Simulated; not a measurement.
# The cost of calculations on CH3AlLiO

CH3AlLiO has 7 atoms, and is taken here with a charge of −1 and with spin multiplicity 1. A run at the CCSD(T)/def2-TZVPPD level (198 basis functions) needed 31 s, on 2 threads of an Intel Xeon 6975P-C (Granite Rapids).

Neighbour distances include: Al–O 1.63 Å, Al–C 2.15 Å, Li–Al 2.48 Å, Li–C 2.04 Å. Single points, computed with an electronic-structure code. Settings: def2-TZVPPD (198 functions). Each run used 2 threads of an Intel Xeon 6975P-C (Granite Rapids).
- PBE-D4: 2.6 s; energy −364.89174 hartree
- r²SCAN-D4: 4.0 s; energy −365.08101 hartree
- B3LYP-D4: 2.7 s; energy −365.21716 hartree
- PBE0-D4: 2.4 s; energy −364.90826 hartree, HOMO–LUMO gap 1.87 eV
- ωB97M-V: 7.5 s; energy −365.09804 hartree
- CCSD(T) (7 frozen orbitals): 31 s; energy −364.50702 hartree, correlation energy −0.62529 hartree

On like hardware and at like settings, r²SCAN-D4 took about 1.5 times as long as PBE-D4, ωB97M-V about 2.9 times and CCSD(T) about 12 times.

The CCSD(T) run was launched with `dft run in.yaml --threads 2 --pin off --events-out ev --progress --plain --max-ram 4352MiB`.

Each time is the wall time of a single run on a host shared with other jobs, which makes it rough. The times of the program are those of a development build of December 2026. Unless noted, its times include a search for a lower state from other starts. Results belong to these settings; their convergence is not shown here.
